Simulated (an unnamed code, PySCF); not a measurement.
How long does CCSD(T) take for HfBr4?

HfBr4 (SMILES [Br][Hf]([Br])([Br])[Br]) has 5 atoms, and is taken here as neutral and with spin multiplicity 1. A run at the CCSD(T)/def2-TZVPP level (248 basis functions) needed 22 s in the unnamed code, on one NVIDIA H100 GPU and 2 threads of an AMD EPYC 7R13 (Zen 3).

Neighbour distances: Hf–Br 2.47 Å. Single points, run with the unnamed code. Settings: core potential.

Method     Basis                       Energy (hartree)  Correlation energy (hartree)  HOMO–LUMO gap (eV)  Wall time  Hardware                                            Notes
BLYP-D4    def2-TZVPP (248 functions)  −10345.06223      –                             4.50                7.0 s      2 threads, AMD EPYC 7R13 (Zen 3)
revPBE-D4  def2-TZVPP (248 functions)  −10344.14255      –                             4.56                7.0 s      2 threads, AMD EPYC 7R13 (Zen 3)
B97M-V     def2-TZVPP (248 functions)  −10343.13212      –                             5.16                26 s       2 threads, AMD EPYC 7R13 (Zen 3)
r²SCAN-D4  def2-TZVPP (248 functions)  −10344.94341      –                             5.03                18 s       2 threads, AMD EPYC 7R13 (Zen 3)                    also forces
HF         def2-TZVP (232 functions)   −10337.48737      –                             –                   15 s       2 threads, AMD EPYC 7R13 (Zen 3)                    also forces
BHLYP-D4   def2-TZVPP (248 functions)  −10344.85068      –                             8.55                17 s       2 threads, AMD EPYC 7R13 (Zen 3)
HSE06-D4   def2-TZVPP (248 functions)  −10343.79252      –                             5.77                17 s       2 threads, AMD EPYC 7R13 (Zen 3)
PBE0-D4    def2-TZVPP (248 functions)  −10343.77553      –                             6.53                15 s       2 threads, AMD EPYC 7R13 (Zen 3)
B2PLYP     def2-TZVPP (248 functions)  −10343.34034      –                             –                   28 s       2 threads, AMD EPYC 7R13 (Zen 3)                    36 frozen orbitals
MP2        def2-QZVPP (437 functions)  −10340.41981      −2.73150                      –                   20 s       1 × NVIDIA H100 + 2 threads, AMD EPYC 7R13 (Zen 3)  36 frozen orbitals
CCSD(T)    def2-TZVPP (248 functions)  −10338.96063      −1.46986                      –                   22 s       1 × NVIDIA H100 + 2 threads, AMD EPYC 7R13 (Zen 3)  36 frozen orbitals

At the same numerical settings on the same kind of machine, B97M-V/def2-TZVPP took about 3.6 times as long as revPBE-D4/def2-TZVPP, and PBE0-D4/def2-TZVPP about 2.1 times. No ratio to revPBE-D4/def2-TZVPP is drawn for some of the others, because of different hardware or settings or possibly different loads on the hosts. A busy host probably lengthened the runs of MP2/def2-QZVPP and CCSD(T)/def2-TZVPP.

Neighbour distances: Hf–Br 2.47 Å. Single points, computed with PySCF 2.14.0. Settings: def2-TZVPP (248 functions); density fitting; core potential. Hardware for each run: 2 threads of an Intel Xeon 6975P-C (Granite Rapids).

Method     Energy (hartree)  Correlation energy (hartree)  HOMO–LUMO gap (eV)  Notes
PBE-D4     −10343.45114      –                             4.54
r²SCAN-D4  −10344.94298      –                             5.03
B3LYP-D4   −10345.10832      –                             6.09
B2PLYP     −10343.19924      –                             –                   56 frozen orbitals
MP2        −10338.44407      −0.95346                      –                   56 frozen orbitals
CCSD(T)    −10338.53052      −1.03991                      –                   56 frozen orbitals

MP2 gives 92 % of the correlation energy of CCSD(T).

Neighbour distances at the start: Hf–Br 2.48 Å. Geometry optimisation, run with the unnamed code. Settings: def2-TZVP (232 functions); core potential. PBE0-D4 took 26 s on one NVIDIA H100 GPU and 2 threads of an AMD EPYC 7R13 (Zen 3). Result: energy −10343.77321 hartree.

A busy host probably lengthened the run of PBE0-D4.

The CCSD(T)/def2-TZVPP (unnamed code) run was launched with:
    dft run in.yaml --threads 2 --pin off --events-out ev --progress --plain --max-ram 32768MiB --backend cuda --devices 0, --max-vram 18GiB

Each time is the wall time of a single run on a shared host, where other jobs can slow it. Other jobs may have used the GPU too. The unnamed code was a development build of December 2026, and later builds may differ in speed. Unless noted, its times include a search for a lower state from other starts. The results hold for the settings shown, and need not be converged.
